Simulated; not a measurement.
# Timings for BSiH2OF: HF and r²SCAN

BSiH2OF (SMILES [B]O[SiH2]F) has 6 atoms, and is taken here as neutral and with spin multiplicity 1. A run at the r²SCAN-D4/def2-SVP level (70 basis functions) finished in 0.80 s, on 1 thread of an Intel Xeon 6975P-C (Granite Rapids).

Neighbour distances: Si–F 1.60 Å, Si–O 1.62 Å, B–O 1.25 Å, Si–H 1.45 Å. Single points, computed with an electronic-structure code. Each one ran with 1 thread of an Intel Xeon 6975P-C (Granite Rapids).

| Method | Basis | Energy (hartree) | HOMO–LUMO gap (eV) | Wall time | Notes |
| --- | --- | --- | --- | --- | --- |
| r²SCAN-D4 | def2-SVP (70 functions) | −490.29226 | 4.59 | 0.80 s | no search from other starts |
| HF | STO-3G (26 functions) | −483.02542 | – | 0.10 s |  |

No ratio is drawn from the two times, since the runs differ in settings.

The r²SCAN-D4/def2-SVP run was launched with `dft run input.yaml --threads 1 --pin off --max-ram 2610MiB --events-out events.jsonl --progress --plain --runs-dir runs`.

Each time is the wall time of a single run on a host shared with other jobs, which makes it rough. The times of the program are those of a development build of December 2026. Unless noted, its times include a search for a lower state from other starts. Results belong to these settings; their convergence is not shown here.
